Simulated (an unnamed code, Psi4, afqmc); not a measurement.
BH3: results and run times by method

BH3 has 4 atoms, and is taken here with a charge of −1 and with spin multiplicity 2. A run at the CCSDT(Q)/aug-cc-pVTZ level (115 basis functions) took 27 s in the unnamed code, on one NVIDIA H100 GPU and 2 threads of an AMD EPYC 7R13 (Zen 3).

Neighbour distances: B–H 1.22 Å. Single points, computed with the unnamed code.

Method    Basis                        Energy (hartree)  Correlation energy (hartree)  Wall time  Hardware                                            Notes
PBE       aug-cc-pVTZ (115 functions)  −26.56273         –                             8.5 s      1 × NVIDIA H100 + 2 threads, AMD EPYC 7R13 (Zen 3)  unrestricted
r²SCAN    aug-cc-pVTZ (115 functions)  −26.59464         –                             14 s       1 × NVIDIA H100 + 2 threads, AMD EPYC 7R13 (Zen 3)  unrestricted
HF        aug-cc-pVTZ (115 functions)  −26.37398         –                             1.3 s      1 thread, AMD EPYC 7R13 (Zen 3)                     unrestricted
B3LYP     aug-cc-pVTZ (115 functions)  −26.62887         –                             18 s       1 × NVIDIA H100 + 2 threads, AMD EPYC 7R13 (Zen 3)  unrestricted
PBE0      aug-cc-pVTZ (115 functions)  −26.57090         –                             19 s       1 × NVIDIA H100 + 2 threads, AMD EPYC 7R13 (Zen 3)  unrestricted
ωB97M-V   aug-cc-pVTZ (115 functions)  −26.58109         –                             7.5 s      1 × NVIDIA H100 + 2 threads, AMD EPYC 7R13 (Zen 3)  unrestricted
B2PLYP    aug-cc-pVTZ (115 functions)  −26.57902         –                             17 s       1 × NVIDIA H100 + 2 threads, AMD EPYC 7R13 (Zen 3)  1 frozen orbital; unrestricted
RPA@PBE   aug-cc-pVTZ (115 functions)  −26.64779         −0.28377                      27 s       1 × NVIDIA H100 + 2 threads, AMD EPYC 7R13 (Zen 3)  1 frozen orbital; unrestricted
CCSD(T)   aug-cc-pVTZ (115 functions)  −26.53620         −0.16222                      12 s       1 × NVIDIA H100 + 2 threads, AMD EPYC 7R13 (Zen 3)  1 frozen orbital; unrestricted
CCSDT     def2-SVPD (44 functions)     −26.47432         −0.14702                      7.0 s      1 thread, Intel Xeon Platinum 8375C (Ice Lake)      1 frozen orbital; restricted open-shell
CCSDT(Q)  aug-cc-pVTZ (115 functions)  −26.53709         −0.16311                      27 s       1 × NVIDIA H100 + 2 threads, AMD EPYC 7R13 (Zen 3)  1 frozen orbital; unrestricted

No ratio to PBE/aug-cc-pVTZ is drawn for the higher levels, because of different hardware or settings or searches for a lower state. The highest filled level lies above zero in at least one run, where the extra charge is then held only by the finite basis. CCSDT(Q)/aug-cc-pVTZ lies 0.89 millihartree below CCSD(T)/aug-cc-pVTZ. The T1 diagnostic reaches 0.050, so coupled cluster is less dependable here than usual.

Another geometry was used too. Neighbour distances: B–H 1.19 Å. Single points, computed with Psi4 1.11. Settings: def2-TZVPPD (88 functions); unrestricted.

Method      Energy (hartree)  Correlation energy (hartree)  Notes
PBE         −26.55312         –                             also forces
r²SCAN      −26.58792         –
HF          −26.36538         –                             also forces
ωB97M-V     −26.57406         –
DSD-PBEP86  −26.53818         –                             1 frozen orbital; density fitting for correlation
MP2         −26.50187         −0.13649                      1 frozen orbital
MP3         −26.52100         −0.15562                      1 frozen orbital
CCSD(T)     −26.52829         −0.16291                      1 frozen orbital

The highest filled level lies above zero in at least one run, where the extra charge is then held only by the finite basis. MP2 gives 84 % of the correlation energy of CCSD(T).

Neighbour distances: B–H 1.22 Å. The geometry need not be a minimum. Single point, computed with afqmc (an in-house AFQMC program). Settings: aug-cc-pVDZ (50 functions); unrestricted; 7 correlated electrons; integrals made beforehand. AFQMC/HF (phaseless, with the HF trial state; statistical error 1.22 millihartree). Result: energy −26.50785 hartree.

Neighbour distances: B–H 1.19 Å. Single points, run with the unnamed code. Settings: unrestricted.

Method   Basis                       Energy (hartree)  Wall time  Hardware                   Notes
PBE      def2-TZVPPD (88 functions)  −26.55312         2.9 s      1 thread, Arm Neoverse V2
full CI  3-21G (15 functions)        −26.26404         1.7 s      1 thread, Arm Neoverse V1  1 frozen orbital

No ratio is drawn from the two times, since the runs differ in hardware and settings. The highest filled level lies above zero in at least one run, where the extra charge is then held only by the finite basis.

The CCSDT(Q)/aug-cc-pVTZ run was launched with:
    dft run in.yaml --threads 2 --pin off --events-out ev --progress --plain --max-ram 24576MiB --backend cuda --devices 0, --max-vram 18GiB

Each time is the wall time of a single run on a host shared with other jobs, which makes it rough. Other jobs may have used the GPU too. The times of the unnamed code are those of a development build of December 2026. Unless noted, its times include a search for a lower state from other starts. Results belong to these settings; their convergence is not shown here.
